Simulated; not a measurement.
# Timings for C6H9B: MP2 and CCSD(T)

C6H9B has 16 atoms, and is taken here as neutral and with spin multiplicity 1. A run at the CCSD(T)/def2-SVP level (143 basis functions) took 20 s, on 4 threads of an Arm Neoverse V2. Every run below took under a minute.

Neighbour distances: C–C 1.36 to 1.51 Å, B–C 1.60 to 1.88 Å, C–H 1.10 to 1.11 Å, B–H 1.22 Å. Single points, computed with an electronic-structure code. Each run used 4 threads of an Arm Neoverse V2.

| Method | Basis | Energy (hartree) | Correlation energy (hartree) | Wall time | Notes |
| --- | --- | --- | --- | --- | --- |
| MP2 | def2-TZVPP (343 functions) | −258.24724 | −1.09333 | 7.5 s | 7 frozen orbitals |
| CCSD(T) | def2-SVP (143 functions) | −257.88244 | −1.00460 | 20 s | 7 frozen orbitals |

No ratio is drawn from the two times, since the runs differ in settings.

The CCSD(T)/def2-SVP run was launched with `dft run input.yaml --threads 4 --pin off --max-ram 7830MiB --events-out events.jsonl --progress --plain --runs-dir runs`.

Each time is the wall time of a single run on a host shared with other jobs, which makes it rough. The times of the program are those of a development build of December 2026. Unless noted, its times include a search for a lower state from other starts. Results belong to these settings; their convergence is not shown here.
